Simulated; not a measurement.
# Timings for Si3H8O: RPBE and B97M-V

Si3H8O has 12 atoms, and is taken here with a charge of +1 and with spin multiplicity 2. A run at the B97M-V/def2-mTZVPP level (145 basis functions) took 36 s, on 4 threads of an Arm Neoverse V1.

Neighbour distances: Si–Si 2.34 to 2.35 Å, Si–O 1.65 Å, Si–H 1.48 to 1.49 Å, O–H 0.96 Å. Single point with forces, computed with an electronic-structure code. Settings: def2-mTZVPP (145 functions); restricted open-shell. B97M-V took 36 s on 4 threads of an Arm Neoverse V1. Result: energy −947.99306 hartree.

Another geometry was used too. Neighbour distances: Si–Si 2.07 to 2.37 Å, Si–O 1.77 Å, Si–H 1.29 to 1.71 Å, O–H 0.86 Å. The geometry need not be a minimum. Single point with forces, run with an electronic-structure code. Settings: def2-TZVPP (269 functions); unrestricted. RPBE took 8.0 s on 4 threads of an Arm Neoverse V1. Result: energy −948.09964 hartree.

The B97M-V/def2-mTZVPP run was launched with `dft run in.yaml --threads 4 --pin off --events-out ev --progress --plain --max-ram 10444MiB`.

Times are wall-clock times, each measured once on a shared host, where other jobs can slow it. The program was a development build of December 2026, and later builds may differ in speed. Unless noted, its times include a search for a lower state from other starts. Results belong to these settings; their convergence is not shown here.
